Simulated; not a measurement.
# Timings for KSb2: PBEsol and r²SCAN

The system is a crystal of composition KSb2. A relaxation of cell and atoms at the r²SCAN+rVV10 level (6 atoms, 6×6×6 k mesh) took 2.6 min, on 2 threads of an AMD EPYC 7R13 (Zen 3). Every run below took under five minutes.

Starting cell: 6 atoms, space group Ibam, edges of 7.410 Å, angles of 135.2°, 68.2° and 131.4°, 35.22 Å³ per atom. Relaxation of cell and atoms, computed with an electronic-structure code. Settings: plane waves to 500 eV with PAW; a 6×6×6 k mesh; no spin polarisation. r²SCAN+rVV10 took 2.6 min on 2 threads of an AMD EPYC 7R13 (Zen 3). Result: relaxed volume 35.59 Å³/atom, no gap.

Starting cell: 12 atoms, space group P1, edges of 7.455, 7.514 and 15.046 Å, angles of 135.8°, 67.3° and 132.2°, 35.63 Å³ per atom. Relaxation of cell and atoms, computed with an electronic-structure code. Further output: fields on a grid. Settings: plane waves to 420 eV with PAW; a 4×4×4 k mesh; no spin polarisation. PBEsol took 2.8 min on one NVIDIA H100 GPU and 2 threads of an AMD EPYC 7R13 (Zen 3). Result: relaxed volume 36.83 Å³/atom, no gap.

The r²SCAN+rVV10 run was launched with `dft run input.yaml --threads 2 --pin off --max-ram 29491MiB --backend cpu --events-out ev --progress --plain --runs-dir out`.

Each time is the wall time of a single run on a host shared with other jobs, which makes it rough. Other jobs may have used the GPU too. The program was a development build of December 2026, and later builds may differ in speed. The results hold for the settings shown, and need not be converged.
